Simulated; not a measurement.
# Na8MgMn2O8: results and run times by method

The system is a periodic cell of composition Na8MgMn2O8. A run at the r²SCAN level (19 atoms, 4×4×3 k mesh) took 13 min, on 2 threads of an Intel Xeon at 2.5 GHz (Skylake/Cascade Lake).

Cell: 19 atoms, space group P1, edges of 5.896, 5.928 and 8.807 Å, angles of 71.7°, 77.1° and 70.6°, 14.38 Å³ per atom. Single points with forces, stress, populations and field gradients, run with an electronic-structure code. Settings: a 4×4×3 k mesh; spin-polarised. Each run used 2 threads of an Intel Xeon at 2.5 GHz (Skylake/Cascade Lake).

| Method | Basis | Gap (eV) | Pressure (GPa) | Largest force (eV/Å) | Net moment (μB) | Wall time |
| --- | --- | --- | --- | --- | --- | --- |
| PBE | PAW, 420 eV | 0.16 | −1.9 | 0.725 | 0.00 | 4.2 min |
| r²SCAN | PAW, 500 eV | 0.74 | −4.3 | 0.771 | 8.00 | 13 min |

No cost ratio is given, since the runs differ in settings. The forces show that the atoms are well away from equilibrium.

The r²SCAN run was launched with `dft run input.yaml --threads 2 --pin off --max-ram 5120MiB --backend cpu --events-out ev --progress --plain --runs-dir out`.

Each time is the wall time of a single run on a host shared with other jobs, which makes it rough. The program was a development build of December 2026, and later builds may differ in speed. With spin, its times can include a search for a lower state. Gaps are read on the k mesh, which can miss the band edges. Results belong to these settings; their convergence is not shown here.
